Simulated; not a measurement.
# The cost of calculations on LiSiNHF

LiSiNHF has 5 atoms, and is taken here with a charge of +1 and with spin multiplicity 2. A run at the r²SCAN-D4/def2-SVP level (60 basis functions) took 7.0 s, on 1 thread of an Intel Xeon at 2.5 GHz (Skylake/Cascade Lake). Every run below took under ten seconds.

Neighbour distances include: Si–F 1.60 Å, Si–N 1.64 Å, Li–Si 2.90 Å, Li–N 1.92 Å. Single points, computed with an electronic-structure code. Settings: unrestricted. Each one ran with 1 thread of an Intel Xeon at 2.5 GHz (Skylake/Cascade Lake).

| Method | Basis | Energy (hartree) | Wall time | Notes |
| --- | --- | --- | --- | --- |
| r²SCAN-D4 | def2-SVP (60 functions) | −451.70287 | 7.0 s | no search from other starts |
| HF | STO-3G (25 functions) | −445.16810 | 2.2 s |  |

No cost ratio is given, since the runs differ in settings. A busy host probably lengthened the runs of r²SCAN-D4/def2-SVP and HF/STO-3G.

The r²SCAN-D4/def2-SVP run was launched with `dft run input.yaml --threads 1 --pin off --max-ram 2610MiB --events-out events.jsonl --progress --plain --runs-dir runs`.

Times are wall-clock times, each measured once on a host shared with other jobs, which makes it rough. The times of the program are those of a development build of December 2026. Unless noted, its times include a search for a lower state from other starts. Results belong to these settings; their convergence is not shown here.
